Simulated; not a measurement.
The cost of calculations on C3H11NOSi2

C3H11NOSi2 (SMILES O[SiH2]N1CC[SiH2]C1) has 18 atoms, and is taken here as neutral and with spin multiplicity 1. A run at the r²SCAN-D4/def2-SVP level (161 basis functions) took 2.8 s, on 4 threads of an Arm Neoverse V1. Every run below took under ten seconds.

Neighbour distances include: Si–O 1.63 Å, Si–N 1.72 Å, Si–C 1.90 to 1.91 Å, C–N 1.44 to 1.45 Å. Single points, computed with an electronic-structure code. Each one ran with 4 threads of an Arm Neoverse V1.

Method     Basis                     Energy (hartree)  Wall time  Notes
r²SCAN-D4  def2-SVP (161 functions)  −829.38438        2.8 s      no search from other starts
HF         STO-3G (54 functions)     −817.47406        0.24 s

No ratio is drawn from the two times, since the runs differ in settings.

The r²SCAN-D4/def2-SVP run was launched with:
    dft run input.yaml --threads 4 --pin off --max-ram 7830MiB --events-out events.jsonl --progress --plain --runs-dir runs

Each time is the wall time of a single run on a host shared with other jobs, which makes it rough. The times of the program are those of a development build of December 2026. Unless noted, its times include a search for a lower state from other starts. Results belong to these settings; their convergence is not shown here.
